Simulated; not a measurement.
# The cost of calculations on Sn20H28

Sn20H28 has 48 atoms, and is taken here with a charge of −1 and with spin multiplicity 2. A run at the PBE0-D4/def2-SVP level (660 basis functions) needed 18 s, on one NVIDIA H100 GPU and 4 threads of an AMD EPYC 7R13 (Zen 3). Every run below took under a minute.

Neighbour distances: Sn–Sn 2.81 to 2.83 Å, Sn–H 1.74 to 1.75 Å. Single points, computed with an electronic-structure code. Settings: def2-SVP (660 functions); unrestricted; no search from other starts; density fitting; core potential. Each run used one NVIDIA H100 GPU and 4 threads of an AMD EPYC 7R13 (Zen 3).
- PBE-D4 (started from an earlier run): 8.6 s; energy −4303.22935 hartree
- PBE0-D4: 18 s; energy −4303.46307 hartree
- r²SCANh-D4 (started from an earlier run): 17 s; energy −4304.66177 hartree

No ratio to PBE-D4 is drawn for PBE0-D4 or r²SCANh-D4, because of different settings or a start from an earlier run.

The PBE0-D4 run was launched with `dft run in.yaml --threads 4 --pin off --events-out ev --progress --plain --max-ram 46080MiB --backend cuda --devices 0, --max-vram 37GiB`.

Each time is the wall time of a single run on a host shared with other jobs, which makes it rough. Other jobs may have used the GPU too. The program was a development build of December 2026, and later builds may differ in speed. Results belong to these settings; their convergence is not shown here.
